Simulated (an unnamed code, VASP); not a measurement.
# What HSE06 cost for La2Pd2Pb

The system is a crystal of composition La2Pd2Pb. A run at the HSE06 level (10 atoms, 1×1×3 k mesh) needed 9.3 min in VASP, with 1 MPI rank on an AMD EPYC 7R13 (Zen 3).

Starting cell: 10 atoms, space group P4/mbm, edges of 7.958, 7.958 and 3.937 Å, angles of 90°, 24.94 Å³ per atom. Relaxation of the atoms, run with the unnamed code. Further output: DOS, Bader charges, populations and fields on a grid. Settings: plane waves to 500 eV with PAW; a 4×4×8 k mesh; no spin polarisation; started from an earlier run; r²SCAN+U (U = 3.17 eV on Pd). Result: no gap.

Another cell: 10 atoms, space group P4/mbm, edges of 8.009, 8.009 and 3.962 Å, angles of 90°, 25.41 Å³ per atom. Single point with forces, stress and fields on a grid, run with VASP 6.6.1. Settings: plane waves to 400 eV with PAW (La, Pb_d, Pd); a 1×1×3 k mesh; no spin polarisation. HSE06 (PRECFOCK = Fast) took 9.3 min with 1 MPI rank on an AMD EPYC 7R13 (Zen 3). Result: gap 0.34 eV, pressure −1.3 GPa, largest force 0.667 eV/Å.

The forces show that the atoms are well away from equilibrium. The time of HSE06 includes a first step with PBE, which took 55 s. A busy host probably lengthened the run of HSE06.

Each step of the HSE06 run was launched with `mpirun -np 1 vasp_std > vasp.out`.

Times are wall-clock times, each measured once on a host shared with other jobs, which makes it rough. Gaps are read on the k mesh, which can miss the band edges. The 1×1×3 mesh is coarse, and a denser one would cost more. The results hold for the settings shown, and need not be converged.
